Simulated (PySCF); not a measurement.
Timings for TlHS: BP86, TPSSh and more

TlHS has 3 atoms, and is taken here as neutral and with spin multiplicity 1. A run at the TPSSh level (49 basis functions) took 1.1 s in PySCF, on 2 threads of an Arm Neoverse V1, building on an earlier run. Every run below took under ten seconds.

Neighbour distances: Tl–S 2.63 Å, S–H 1.37 Å. Single points with forces, run with PySCF 2.14.0. Settings: Tl def2-SVP with ECP60, S def2-SVP, H def2-SVP (49 functions); density fitting; started from an earlier run. Each run used 2 threads of an Arm Neoverse V1.

Method  Energy (hartree)  HOMO–LUMO gap (eV)  Dipole (D)  Wall time
BP86    −571.42162        2.77                3.09        0.90 s
revPBE  −571.24177        2.78                3.19        0.90 s
r²SCAN  −571.28167        3.22                3.42        1.2 s
TPSSh   −571.19443        3.62                3.47        1.1 s

No ratio to BP86 is drawn for r²SCAN or TPSSh, because of a start from an earlier run.

The TPSSh run was launched with:
    OMP_NUM_THREADS=2 python run.py

Each time is the wall time of a single run on a shared host, where other jobs can slow it. The results hold for the settings shown, and need not be converged.
